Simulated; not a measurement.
# Timings for C3H9NSeSi: r²SCAN, CCSD(T) and more

C3H9NSeSi (SMILES [SeH][SiH]1CCCN1) has 15 atoms, and is taken here as neutral and with spin multiplicity 1. A run at the CCSD(T)/def2-SVP level (151 basis functions) needed 43 s, on 4 threads of an Arm Neoverse V1.

Neighbour distances include: Si–Se 2.32 Å, Si–N 1.73 Å, Si–C 1.90 Å, C–N 1.46 Å. Single points, computed with an electronic-structure code. Hardware for each run: 4 threads of an Arm Neoverse V1.

| Method | Basis | Energy (hartree) | Correlation energy (hartree) | Wall time | Notes |
| --- | --- | --- | --- | --- | --- |
| MP2 | def2-TZVPP (340 functions) | −2863.32499 | −1.11806 | 12 s | 18 frozen orbitals |
| CCSD(T) | def2-SVP (151 functions) | −2862.62336 | −1.01157 | 43 s | 18 frozen orbitals |

No cost ratio is given, since the runs differ in settings.

Another geometry was used too. Neighbour distances include: Si–Se 2.30 Å, Si–N 1.71 Å, Si–C 1.90 Å, C–N 1.45 Å. Single point, computed with an electronic-structure code. Settings: def2-SVP (151 functions); no search from other starts. r²SCAN-D4 took 2.6 s on 4 threads of an Arm Neoverse V1. Result: energy −2864.94294 hartree.

The CCSD(T)/def2-SVP run was launched with `dft run input.yaml --threads 4 --pin off --max-ram 7830MiB --events-out events.jsonl --progress --plain --runs-dir runs`.

Times are wall-clock times, each measured once on a host shared with other jobs, which makes it rough. The times of the program are those of a development build of December 2026. Unless noted, its times include a search for a lower state from other starts. The results hold for the settings shown, and need not be converged.
